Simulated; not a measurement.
# C2H8BClSi: results and run times by method

C2H8BClSi (SMILES B[CH-][SiH2-].[CH2+][ClH+]) has 13 atoms, and is taken here as neutral and with spin multiplicity 1. A run at the r²SCAN-D4/def2-SVP level (118 basis functions) needed 2.5 s, on 2 threads of an Arm Neoverse V1. Every run below took under ten seconds.

Neighbour distances include: C–Cl 1.80 Å, Si–C 1.78 Å, B–C 1.50 Å, Cl–H 1.31 Å. No bond of normal length joins CH5BSi and CH3Cl, which come within 2.69 Å. Single points, computed with an electronic-structure code. Each one ran with 2 threads of an Arm Neoverse V1.
- r²SCAN-D4 (def2-SVP, 118 functions; no search from other starts): 2.5 s; energy −854.88766 hartree
- HF (STO-3G, 41 functions): 0.18 s; energy −843.64753 hartree

No ratio is drawn from the two times, since the runs differ in settings.

The r²SCAN-D4/def2-SVP run was launched with `dft run input.yaml --threads 2 --pin off --max-ram 4350MiB --events-out events.jsonl --progress --plain --runs-dir runs`.

Times are wall-clock times, each measured once on a host shared with other jobs, which makes it rough. The times of the program are those of a development build of December 2026. Unless noted, its times include a search for a lower state from other starts. The results hold for the settings shown, and need not be converged.
